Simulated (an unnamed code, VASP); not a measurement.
# How long does r²SCAN take for BaTiO3?

The system is a crystal of composition BaTiO3. A relaxation of cell and atoms at the r²SCAN+rVV10 level (10 atoms, 8×8×4 k mesh) took 1.8 min in the unnamed code, on 4 threads of an Arm Neoverse V2.

Starting cell: 10 atoms, space group Cmcm, edges of 5.698, 5.698 and 7.614 Å, angles of 90°, 90° and 148.5°, 12.93 Å³ per atom. Relaxation of cell and atoms, run with the unnamed code. Further output: fields on a grid. Settings: plane waves to 500 eV with PAW; an 8×8×4 k mesh; no spin polarisation. r²SCAN+rVV10 took 1.8 min on 4 threads of an Arm Neoverse V2. Result: relaxed volume 13.09 Å³/atom, gap 2.22 eV.

The cell is the same as at the start above. Single point with forces and stress, computed with VASP 6.6.1. Settings: plane waves to 600 eV with PAW (Ba_sv, O, Ti_sv); a 6×6×4 k mesh; no spin polarisation; PBEsol. Result: gap 1.75 eV, pressure 2.2 GPa, largest force 0.136 eV/Å.

The r²SCAN+rVV10 run was launched with `dft run input.yaml --threads 4 --pin off --max-ram 4608MiB --backend cpu --events-out ev --progress --plain --runs-dir out`.

Each time is the wall time of a single run on a shared host, where other jobs can slow it. The unnamed code was a development build of December 2026, and later builds may differ in speed. Gaps are read on the k mesh, which can miss the band edges. The results hold for the settings shown, and need not be converged.
